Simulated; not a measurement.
C12H18Si2: results and run times by method

C12H18Si2 (SMILES C[Si]1(C)C=CC=C1C1=CC=C[Si]1(C)C) has 32 atoms, and is taken here as neutral and with spin multiplicity 1. A run at the MP2/def2-SVP level (294 basis functions) took 21 s, on 4 threads of an Arm Neoverse V1, building on an earlier run. Every run below took under a minute.

Neighbour distances: Si–C 1.88 to 1.91 Å, C–C 1.37 to 1.47 Å, C–H 1.10 to 1.11 Å. Single points, run with an electronic-structure code. Each run used 4 threads of an Arm Neoverse V1.

Method     Basis                      Energy (hartree)  Correlation energy (hartree)  HOMO–LUMO gap (eV)  Wall time  Notes
PBE-D4     def2-SVP (294 functions)   −1045.68403       –                             1.98                7.0 s      no search from other starts; started from an earlier run
r²SCAN-D4  def2-TZVP (554 functions)  −1046.96486       –                             2.11                29 s       no search from other starts; started from an earlier run
HF         6-31G (170 functions)      −1042.45885       –                             8.58                3.8 s      no search from other starts
B3LYP-D4   6-31G (170 functions)      −1046.99341       –                             3.26                6.5 s      no search from other starts
PBE0-D4    def2-SVP (294 functions)   −1045.80588       –                             3.54                15 s       no search from other starts; started from an earlier run
PBE-QIDH   6-31G* (240 functions)     −1045.82505       –                             –                   23 s       22 frozen orbitals
MP2        def2-SVP (294 functions)   −1044.04038       −1.81296                      –                   21 s       22 frozen orbitals; no search from other starts; started from an earlier run

At the same numerical settings on the same kind of machine, B3LYP-D4/6-31G took about 1.7 times as long as HF/6-31G. No ratio to HF/6-31G is drawn for PBE0-D4/def2-SVP, PBE-QIDH/6-31G* or MP2/def2-SVP, since the runs differ in settings.

The MP2/def2-SVP run was launched with:
    dft run in.yaml --threads 4 --pin off --events-out ev --progress --plain --max-ram 6963MiB

Each time is the wall time of a single run on a host shared with other jobs, which makes it rough. The times of the program are those of a development build of December 2026. Unless noted, its times include a search for a lower state from other starts. Results belong to these settings; their convergence is not shown here.
